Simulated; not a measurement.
# How long does CCSD(T) take for SiHICl?

SiHICl (SMILES Cl[SiH+]I) has 4 atoms, and is taken here with a charge of +1 and with spin multiplicity 1. A run at the CCSD(T)/def2-TZVPP level (148 basis functions) finished in 12 s, on 2 threads of an Arm Neoverse V1.

Neighbour distances: Si–I 2.31 Å, Si–Cl 1.96 Å, Si–H 1.47 Å. Single points, run with an electronic-structure code. Settings: def2-TZVPP (148 functions); core potential. Hardware for each run: 2 threads of an Arm Neoverse V1.
- PBE-D4: 1.4 s; energy −1047.44893 hartree
- r²SCAN-D4: 3.4 s; energy −1047.85094 hartree
- B3LYP-D4: 2.3 s; energy −1047.92476 hartree
- PBE0-D4: 2.3 s; energy −1047.53418 hartree, HOMO–LUMO gap 5.21 eV
- ωB97M-V: 7.0 s; energy −1047.72994 hartree
- CCSD(T) (14 frozen orbitals): 12 s; energy −1046.28416 hartree, correlation energy −0.79848 hartree

With matching settings and hardware, r²SCAN-D4 took about 2.5 times as long as PBE-D4, ωB97M-V about 5.2 times and CCSD(T) about 8.5 times.

The CCSD(T) run was launched with `dft run in.yaml --threads 2 --pin off --events-out ev --progress --plain --max-ram 4352MiB`.

Each time is the wall time of a single run on a host shared with other jobs, which makes it rough. The program was a development build of December 2026, and later builds may differ in speed. Unless noted, its times include a search for a lower state from other starts. Results belong to these settings; their convergence is not shown here.
